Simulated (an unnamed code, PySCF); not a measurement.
# Timings for C4H6F4: r²SCAN, CCSD(T) and more

C4H6F4 (SMILES CC(F)CC(F)(F)F) has 14 atoms, and is taken here as neutral and with spin multiplicity 1. A run at the CCSD(T)/def2-SVP level (142 basis functions) took 1.9 min in the unnamed code, on 2 threads of an Intel Xeon at 2.5 GHz (Skylake/Cascade Lake).

Neighbour distances: C–F 1.33 to 1.38 Å, C–C 1.50 to 1.52 Å, C–H 1.10 Å. Single points, run with the unnamed code. Each run used 2 threads of an Intel Xeon at 2.5 GHz (Skylake/Cascade Lake).
- MP2 (def2-TZVPP, 332 functions; 8 frozen orbitals): 34 s; energy −554.64289 hartree, correlation energy −1.66270 hartree
- CCSD(T) (def2-SVP, 142 functions; 8 frozen orbitals): 1.9 min; energy −553.67416 hartree, correlation energy −1.36514 hartree

No ratio is drawn from the two times, since the runs differ in settings.

Another geometry was used too. Neighbour distances: C–F 1.34 to 1.38 Å, C–C 1.51 to 1.53 Å, C–H 1.09 to 1.10 Å. NMR calculation with field gradients and fields on a grid, run with PySCF 2.14.0 (with in-house routines). Settings: pcSseg-1 (166 functions); density fitting; PBE0. Result: mean C shielding 113.9 ppm, mean H shielding 29.23 ppm, HOMO–LUMO gap 11.25 eV.

Another geometry was used too. Neighbour distances: C–F 1.33 to 1.38 Å, C–C 1.52 to 1.53 Å, C–H 1.09 to 1.10 Å. Single point, run with the unnamed code. Settings: def2-SVP (142 functions); no search from other starts. r²SCAN-D4 took 5.1 s on 2 threads of an Intel Xeon at 2.5 GHz (Skylake/Cascade Lake). Result: energy −554.74701 hartree, HOMO–LUMO gap 9.64 eV.

The CCSD(T)/def2-SVP run was launched with `dft run input.yaml --threads 2 --pin off --max-ram 5220MiB --events-out events.jsonl --progress --plain --runs-dir runs`.

Each time is the wall time of a single run on a shared host, where other jobs can slow it. The times of the unnamed code are those of a development build of December 2026. Unless noted, its times include a search for a lower state from other starts. The results hold for the settings shown, and need not be converged.
